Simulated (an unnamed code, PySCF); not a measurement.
# Timings for C3H6BFO2: r²SCAN, CCSD(T) and more

C3H6BFO2 (SMILES C=CCOB(O)F) has 13 atoms, and is taken here as neutral and with spin multiplicity 1. A run at the CCSD(T)/def2-SVP level (128 basis functions) needed 21 s in the unnamed code, on 2 threads of an Intel Xeon.

Neighbour distances include: C–O 1.41 Å, B–F 1.35 Å, B–O 1.35 Å, C–C 1.34 to 1.50 Å. Single points, computed with the unnamed code. Each one ran with 2 threads of an Intel Xeon.

| Method | Basis | Energy (hartree) | Correlation energy (hartree) | Wall time | Notes |
| --- | --- | --- | --- | --- | --- |
| MP2 | def2-TZVPP (301 functions) | −392.56463 | −1.30305 | 11 s | 7 frozen orbitals |
| CCSD(T) | def2-SVP (128 functions) | −391.90508 | −1.10935 | 21 s | 7 frozen orbitals |

No ratio is drawn from the two times, since the runs differ in settings.

Another geometry was used too. Neighbour distances include: C–O 1.42 Å, B–F 1.34 Å, B–O 1.33 to 1.35 Å, C–C 1.32 to 1.50 Å. NMR calculation with field gradients and fields on a grid, computed with PySCF 2.14.0 (with in-house routines). Settings: pcSseg-1 (149 functions); density fitting; PBE0. Result: mean C shielding 74.0 ppm, mean H shielding 26.62 ppm, HOMO–LUMO gap 7.88 eV.

Another geometry was used too. Neighbour distances include: C–O 1.42 Å, B–F 1.33 Å, B–O 1.34 to 1.35 Å, C–C 1.32 to 1.50 Å. Single point, computed with the unnamed code. Settings: def2-SVP (128 functions); no search from other starts. r²SCAN-D4 took 3.3 s on 2 threads of an Intel Xeon. Result: energy −392.70409 hartree.

The CCSD(T)/def2-SVP run was launched with `dft run input.yaml --threads 2 --pin off --max-ram 4350MiB --events-out events.jsonl --progress --plain --runs-dir runs`.

Times are wall-clock times, each measured once on a host shared with other jobs, which makes it rough. The unnamed code was a development build of December 2026, and later builds may differ in speed. Unless noted, its times include a search for a lower state from other starts. The results hold for the settings shown, and need not be converged.
